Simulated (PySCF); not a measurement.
# What PBE0 and B3LYP cost for C6H5F

C6H5F (SMILES C#CC1(F)C=CC1) has 12 atoms, and is taken here as neutral and with spin multiplicity 1. A run at the B3LYP-D3(BJ)/def2-TZVP level (247 basis functions) finished in 28 s in PySCF, on 1 thread of an Intel Xeon at 2.7 GHz. Every run below took under a minute.

Neighbour distances: C–F 1.39 Å, C–C 1.20 to 1.56 Å, C–H 1.05 to 1.09 Å. TDDFT calculation with polarisability, computed with PySCF 2.14.0 (with in-house routines). Settings: def2-SVPD (183 functions); density fitting. PBE0 (6 singlets and 2 triplets) took 21 s on 1 thread of an Arm Neoverse V1. Result: lowest singlet excitation 5.89 eV, HOMO–LUMO gap 7.24 eV.

Another geometry was used too. Neighbour distances: C–F 1.37 Å, C–C 1.21 to 1.56 Å, C–H 1.07 to 1.10 Å. Single point, run with PySCF 2.14.0 (with in-house routines). Settings: def2-TZVP (247 functions); density fitting. B3LYP-D3(BJ) took 28 s on 1 thread of an Intel Xeon at 2.7 GHz. Result: energy −331.49889 hartree, HOMO–LUMO gap 6.69 eV, dipole 2.03 D.

Each time is the wall time of a single run on a shared host, where other jobs can slow it. The results hold for the settings shown, and need not be converged.
